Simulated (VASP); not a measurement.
# SiO2 at 2 levels of theory: results, times and hardware

The system is a periodic cell of composition SiO2. A run at the r²SCAN level (30 atoms, 2×3×3 k mesh) took 97 min in VASP, with 1 MPI rank on a virtual AMD Turin.

Cell: 30 atoms, space group Pmma, edges of 13.819, 6.911 and 6.419 Å, angles of 90°, 20.43 Å³ per atom. Single points with forces, stress and field gradients, computed with VASP 6.6.1. Settings: plane waves to 520 eV with PAW (O, Si); a 2×3×3 k mesh; no spin polarisation.
- PBE: 11 min with 1 MPI rank on an Intel Xeon Platinum 8488C (Sapphire Rapids); gap 5.62 eV, pressure 3.2 GPa, largest force 0.384 eV/Å
- r²SCAN: 97 min with 1 MPI rank on a virtual AMD Turin; gap 6.42 eV, pressure 0.2 GPa, largest force 0.019 eV/Å

No cost ratio is given, since the runs differ in hardware. From PBE to r²SCAN the gap goes from 5.62 to 6.42 eV. The time of r²SCAN includes a first step with PBE, which took 16 min. A busy host probably lengthened the run of r²SCAN.

Each step of the r²SCAN run was launched with `mpirun -np 1 vasp_std > vasp.out`.

Each time is the wall time of a single run on a host shared with other jobs, which makes it rough. Gaps are read on the k mesh, which can miss the band edges. Results belong to these settings; their convergence is not shown here.
